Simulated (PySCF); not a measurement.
# Timings for BSi2H6O: BHandHLYP and PBE0

BSi2H6O (SMILES [O-]B([SiH3])[SiH3]) has 10 atoms, and is taken here with a charge of −1 and with spin multiplicity 1. An NMR calculation at the PBE0/pcSseg-1 level (112 basis functions) needed 30 s in PySCF, on 1 thread of an Intel Xeon at 2.5 GHz. Every run below took under five minutes.

Neighbour distances: B–Si 2.03 Å, B–O 1.27 Å, Si–H 1.49 Å. NMR calculations with field gradients, computed with PySCF 2.14.0 (with in-house routines). Settings: density fitting. Each run used 1 thread of an Intel Xeon at 2.5 GHz.
- BHandHLYP (aug-cc-pVDZ, 154 functions): 78 s; mean H shielding 29.24 ppm, HOMO–LUMO gap 5.13 eV
- PBE0 (pcSseg-1, 112 functions; also a triplet excitation): 30 s; mean H shielding 29.00 ppm, HOMO–LUMO gap 4.76 eV

No cost ratio is given, since the runs differ in settings.

Each time is the wall time of a single run on a shared host, where other jobs can slow it. Results belong to these settings; their convergence is not shown here.
